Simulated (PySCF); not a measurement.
# Timings for C3H5FSe: PBE0 and HSE06

C3H5FSe (SMILES C[Se]C=CF) has 10 atoms, and is taken here as neutral and with spin multiplicity 1. A TDDFT calculation at the HSE06/def2-SVPD level (164 basis functions) needed 16 s in PySCF, on 1 thread of an AMD EPYC 9R45 (Zen 5). Every run below took under a minute.

Neighbour distances: C–Se 1.89 to 1.95 Å, C–F 1.34 Å, C–C 1.32 Å, C–H 1.08 to 1.09 Å. TDDFT calculations with polarisability, computed with PySCF 2.14.0 (with in-house routines). Settings: def2-SVPD (164 functions); density fitting. Hardware for each run: 1 thread of an AMD EPYC 9R45 (Zen 5).
- HSE06 (6 singlets and 2 triplets): 16 s; lowest singlet excitation 4.66 eV, HOMO–LUMO gap 5.35 eV
- PBE0 (6 singlets and 2 triplets): 8.8 s; lowest singlet excitation 4.68 eV, HOMO–LUMO gap 6.11 eV

No cost ratio is given, since the runs differ in settings.

Times are wall-clock times, each measured once on a host shared with other jobs, which makes it rough. Results belong to these settings; their convergence is not shown here.
